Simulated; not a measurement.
# What r²SCAN and HSE06 cost for LaCu31I32

The system is a supercell of composition LaCu31I32. A run at the HSE06 level (64 atoms, 1×1×1 shifted k mesh) finished in 68 s, on one NVIDIA GB200 GPU and 8 threads of an Arm Neoverse V2. Every run below took under five minutes.

Cell: 64 atoms, edges of 11.882 Å, angles of 90°, 26.21 Å³ per atom. Single points with forces, populations and analysis of states, computed with an electronic-structure code. Settings: a 1×1×1 shifted k mesh; no spin polarisation; symmetry off. Hardware for each run: one NVIDIA GB200 GPU and 8 threads of an Arm Neoverse V2.
- r²SCAN (plane waves to 500 eV with PAW): 6.8 s; gap 1.50 eV, largest force 0.120 eV/Å
- HSE06 (plane waves to 420 eV with PAW): 68 s; gap 1.99 eV, largest force 0.304 eV/Å

No cost ratio is given, since the runs differ in settings.

The HSE06 run was launched with `dft run in.yaml --threads 8 --pin off --max-ram 118750MiB --runs-dir r --events-out ev --progress --plain --backend cuda --devices 0, --max-vram 170GiB`.

Times are wall-clock times, each measured once on a shared host, where other jobs can slow it. Other jobs may have used the GPU too. The program was a development build of December 2026, and later builds may differ in speed. Gaps lie between the cell's highest filled and lowest empty level on the k mesh. The results hold for the settings shown, and need not be converged.
